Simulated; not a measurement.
# Timings for Mg32Sn13Si3: r²SCAN and HSE06

The system is a periodic cell of composition Mg32Sn13Si3. A run at the HSE06 level (96 atoms, 1×1×1 k mesh) needed 61 s, on one NVIDIA GB200 GPU and 8 threads of an Arm Neoverse V2. Every run below took under five minutes.

Cell: 96 atoms, space group P1, edges of 13.330 Å, angles of 90°, 24.67 Å³ per atom. Single points with forces, populations and analysis of states, run with an electronic-structure code. Settings: a 1×1×1 k mesh; no spin polarisation. Each run used one NVIDIA GB200 GPU and 8 threads of an Arm Neoverse V2.
- r²SCAN (plane waves to 500 eV with PAW): 6.2 s; gap 0.25 eV, largest force 0.087 eV/Å
- HSE06 (plane waves to 420 eV with PAW): 61 s; gap 0.31 eV, largest force 0.065 eV/Å

No cost ratio is given, since the runs differ in settings.

The HSE06 run was launched with `dft run in.yaml --threads 8 --pin off --max-ram 118750MiB --runs-dir r --events-out ev --progress --plain --backend cuda --devices 0, --max-vram 170GiB`.

Each time is the wall time of a single run on a shared host, where other jobs can slow it. Other jobs may have used the GPU too. The times of the program are those of a development build of December 2026. Gaps are read on the k mesh, which can miss the band edges. The results hold for the settings shown, and need not be converged.
